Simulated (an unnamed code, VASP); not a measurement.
# Timings for VAs: PBE, HSE06 and more

The system is a crystal of composition VAs. A run at the HSE06 level (2 atoms, 6×6×6 k mesh) needed 47 s in the unnamed code, on 2 threads of an Arm Neoverse V2.

Cell: 2 atoms, space group F-43m, edges of 4.015 Å, angles of 60°, 22.88 Å³ per atom. Single points with forces, stress and populations, computed with the unnamed code. Settings: spin-polarised. Each one ran with 2 threads of an Arm Neoverse V2.

| Method | Basis | k mesh | Gap (eV) | Pressure (GPa) | Net moment (μB) | Wall time | Notes |
| --- | --- | --- | --- | --- | --- | --- | --- |
| PBE | PAW, 420 eV | 12×12×12 | 0.08 | 0.0 | 2.00 | 8.1 s |  |
| r²SCAN | PAW, 500 eV | 12×12×12 | 0.03 | 0.0 | 2.00 | 23 s | also fields on a grid |
| HSE06 | PAW, 420 eV | 6×6×6 | 0.57 | 3.3 | 2.00 | 47 s | also fields on a grid |

No ratio to PBE is drawn for r²SCAN or HSE06, since the runs differ in settings.

The cell is the same as above. Single points with populations, computed with VASP 6.6.1. Settings: spin-polarised.

| Method | Basis | k mesh | Gap (eV) | Pressure (GPa) | Net moment (μB) | Hardware | Notes |
| --- | --- | --- | --- | --- | --- | --- | --- |
| PBE | PAW (As, V_sv), 500 eV | 12×12×12 | 0.08 | 0.2 | 2.00 | 1 MPI rank, AMD EPYC (Zen 5) |  |
| r²SCAN | PAW (As, V_sv), 550 eV | 12×12×12 | 0.03 | 0.1 | 2.00 | 1 MPI rank, AMD EPYC (Zen 5) | also fields on a grid |
| HSE06 | PAW (As, V_sv), 400 eV | 6×6×6 | 0.56 | 2.7 | 2.00 | 4 MPI ranks, AMD EPYC 7R13 (Zen 3) |  |

The HSE06 (unnamed code) run was launched with `dft run input.yaml --threads 2 --pin off --max-ram 2662MiB --backend cpu --events-out ev --progress --plain --runs-dir out`.

Times are wall-clock times, each measured once on a shared host, where other jobs can slow it. The times of the unnamed code are those of a development build of December 2026. With spin, its times can include a search for a lower state. Gaps are read on the k mesh, which can miss the band edges. Results belong to these settings; their convergence is not shown here.
